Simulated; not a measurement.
# Timings for C2H4B2: LDA, CCSD(T) and more

C2H4B2 (SMILES BC1=CB1) has 8 atoms, and is taken here as neutral and with spin multiplicity 1. A run at the CCSD(T)/def2-TZVPP level (180 basis functions) took 20 s, on 2 threads of an AMD EPYC 7B13 (Zen 3).

Neighbour distances: C–C 1.34 Å, B–C 1.44 to 1.56 Å, C–H 1.08 Å, B–H 1.18 to 1.20 Å. Single points, run with an electronic-structure code. Each one ran with 2 threads of an AMD EPYC 7B13 (Zen 3).

| Method | Basis | Energy (hartree) | Correlation energy (hartree) | HOMO–LUMO gap (eV) | Dipole (D) | Wall time | Notes |
| --- | --- | --- | --- | --- | --- | --- | --- |
| LDA | def2-TZVPP (180 functions) | −126.97606 | – | 4.94 | – | 0.85 s |  |
| BLYP-D4 | def2-TZVPP (180 functions) | −128.23406 | – | 5.01 | – | 1.5 s |  |
| B97M-V | def2-TZVPP (180 functions) | −128.31611 | – | 5.62 | – | 4.2 s |  |
| r²SCAN-D4 | def2-TZVPP (180 functions) | −128.20288 | – | 5.52 | 1.64 | 2.7 s | also forces |
| HSE06-D4 | def2-TZVPP (180 functions) | −128.10896 | – | 6.43 | – | 2.2 s |  |
| LC-ωPBE | def2-TZVPP (180 functions) | −128.17705 | – | 12.19 | – | 1.8 s |  |
| PBE0-D4 | def2-TZVPP (180 functions) | −128.11777 | – | 7.21 | – | 1.8 s |  |
| B2PLYP | def2-TZVPP (180 functions) | −128.15853 | – | – | – | 3.0 s | 4 frozen orbitals |
| MP2 | def2-QZVPP (348 functions) | −127.94551 | −0.53783 | – | – | 11 s | 4 frozen orbitals |
| RPA@PBE | def2-TZVPP (180 functions) | −128.23158 | −0.86451 | – | – | 2.7 s | 4 frozen orbitals |
| CCSD(T) | def2-TZVPP (180 functions) | −127.96382 | −0.56192 | – | – | 20 s | 4 frozen orbitals |

At the same numerical settings on the same kind of machine, B2PLYP/def2-TZVPP took about 2.0 times as long as BLYP-D4/def2-TZVPP, RPA@PBE/def2-TZVPP about 1.9 times and CCSD(T)/def2-TZVPP about 14 times. No ratio to BLYP-D4/def2-TZVPP is drawn for r²SCAN-D4/def2-TZVPP or MP2/def2-QZVPP, since the runs differ in settings.

The CCSD(T)/def2-TZVPP run was launched with `dft run in.yaml --threads 2 --pin off --events-out ev --progress --plain --max-ram 4352MiB`.

Each time is the wall time of a single run on a host shared with other jobs, which makes it rough. The times of the program are those of a development build of December 2026. Unless noted, its times include a search for a lower state from other starts. The results hold for the settings shown, and need not be converged.
